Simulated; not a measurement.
# What r²SCAN and CCSD(T) cost for CH5NSSi

CH5NSSi (SMILES CN[Si]S) has 9 atoms, and is taken here as neutral and with spin multiplicity 1. A run at the CCSD(T)/def2-SVP level (89 basis functions) finished in 2.8 s, on 2 threads of an AMD EPYC 7B13 (Zen 3). Every run below took under ten seconds.

Neighbour distances include: Si–S 2.18 Å, Si–N 1.72 Å, C–N 1.45 Å, S–H 1.35 Å. Single points, computed with an electronic-structure code. Each run used 2 threads of an AMD EPYC 7B13 (Zen 3).
- MP2 (def2-TZVPP, 216 functions; 12 frozen orbitals): 3.3 s; energy −782.44401 hartree, correlation energy −0.66845 hartree
- CCSD(T) (def2-SVP, 89 functions; 12 frozen orbitals): 2.8 s; energy −782.02073 hartree, correlation energy −0.59565 hartree

No ratio is drawn from the two times, since the runs differ in settings.

Another geometry was used too. Neighbour distances include: Si–S 2.19 Å, Si–N 1.71 Å, C–N 1.44 Å, S–H 1.33 Å. Single point, run with an electronic-structure code. Settings: def2-SVP (89 functions); no search from other starts. r²SCAN-D4 took 1.1 s on 2 threads of an AMD EPYC 7B13 (Zen 3). Result: energy −783.17531 hartree, HOMO–LUMO gap 4.07 eV.

The CCSD(T)/def2-SVP run was launched with `dft run input.yaml --threads 2 --pin off --max-ram 5220MiB --events-out events.jsonl --progress --plain --runs-dir runs`.

Each time is the wall time of a single run on a host shared with other jobs, which makes it rough. The times of the program are those of a development build of December 2026. Unless noted, its times include a search for a lower state from other starts. The results hold for the settings shown, and need not be converged.
